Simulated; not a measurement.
# What PBE and PBE0 cost for CsI2

CsI2 has 3 atoms, and is taken here as neutral and with spin multiplicity 2. A run at the PBE0-D4/def2-TZVPD level (150 basis functions) finished in 13 s, on 4 threads of an Arm Neoverse V1, building on an earlier run.

Neighbour distances: Cs–I 3.60 Å. Single points, run with an electronic-structure code. Settings: def2-TZVPD (150 functions); unrestricted; no search from other starts; core potential; started from an earlier run. Hardware for each run: 4 threads of an Arm Neoverse V1.

| Method | Energy (hartree) | Wall time |
| --- | --- | --- |
| PBE-D4 | −615.64263 | 73 s |
| r²SCAN-D4 | −615.90335 | 26 s |
| PBE0-D4 | −615.67901 | 13 s |

No ratio to PBE-D4 is drawn for r²SCAN-D4 or PBE0-D4, because of a start from an earlier run.

The PBE0-D4 run was launched with `dft run in.yaml --threads 4 --pin off --events-out ev --progress --plain --max-ram 3916MiB`.

Times are wall-clock times, each measured once on a shared host, where other jobs can slow it. The times of the program are those of a development build of December 2026. The results hold for the settings shown, and need not be converged.
